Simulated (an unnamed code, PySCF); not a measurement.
Timings for C5H3BrO2S: r²SCAN and more

C5H3BrO2S (SMILES O=c1cc(S)c(Br)co1) has 12 atoms, and is taken here as neutral and with spin multiplicity 1.

Neighbour distances include: C–Br 1.89 Å, C–S 1.74 Å, C–O 1.20 to 1.39 Å, C–C 1.35 to 1.44 Å. Single points, run with the unnamed code. Each run used 4 threads of an Arm Neoverse V1.

Method     Basis                     Energy (hartree)  Wall time  Notes
r²SCAN-D4  def2-SVP (163 functions)  −3314.21553       3.3 s      no search from other starts
HF         STO-3G (65 functions)     −3274.25114       0.44 s

No ratio is drawn from the two times, since the runs differ in settings.

Another geometry was used too. Neighbour distances include: C–Br 1.89 Å, C–S 1.75 Å, C–O 1.20 to 1.39 Å, C–C 1.35 to 1.44 Å. Single point, computed with PySCF 2.14.0 (with in-house routines). Settings: cc-pVDZ (158 functions); density fitting; continuum solvent, acetone; B3LYP. Result: energy −3315.15661 hartree, HOMO–LUMO gap 4.62 eV, dipole 3.78 D.

The r²SCAN-D4/def2-SVP run was launched with:
    dft run input.yaml --threads 4 --pin off --max-ram 7830MiB --events-out events.jsonl --progress --plain --runs-dir runs

Each time is the wall time of a single run on a shared host, where other jobs can slow it. The unnamed code was a development build of December 2026, and later builds may differ in speed. Unless noted, its times include a search for a lower state from other starts. The results hold for the settings shown, and need not be converged.
